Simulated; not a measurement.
# The cost of calculations on NaMo18S36

The system is a supercell of composition NaMo18S36. A run at the HSE06 level (55 atoms, 1×1×1 shifted k mesh) finished in 4.1 min, on 8 threads of an AMD EPYC 9R45 (Zen 5), building on an earlier run. Every run below took under five minutes.

Cell: 55 atoms, edges of 9.367, 9.367 and 12.083 Å, angles of 90°, 90° and 120°, 16.69 Å³ per atom. Single points with forces, run with an electronic-structure code. Settings: a 1×1×1 shifted k mesh; spin-polarised; total moment held. Each one ran with 8 threads of an AMD EPYC 9R45 (Zen 5).
- PBE (plane waves to 550 eV with PAW (an earlier set)): 14 s; gap 0.01 eV, largest force 0.060 eV/Å, net moment 1.00 μB
- r²SCAN (plane waves to 500 eV with PAW (an earlier set)): 24 s; gap 0.03 eV, largest force 0.264 eV/Å, net moment 1.00 μB
- HSE06 (plane waves to 420 eV with PAW (an earlier set); started from an earlier run; also populations, field gradients and analysis of states): 4.1 min; largest force 0.585 eV/Å

No ratio to PBE is drawn for r²SCAN or HSE06, since the runs differ in settings. At one k point in this cell, the results of HSE06 may be off.

The HSE06 run was launched with `dft run input.yaml --threads 8 --pin off --max-ram 18841MiB --backend cpu --events-out ev --progress --plain --runs-dir out`.

Times are wall-clock times, each measured once on a shared host, where other jobs can slow it. The times of the program are those of a development build of December 2026. With spin, its times can include a search for a lower state. Gaps lie between the cell's highest filled and lowest empty level on the k mesh. The 1×1×1 mesh is coarse, and a denser one would cost more. The results hold for the settings shown, and need not be converged.
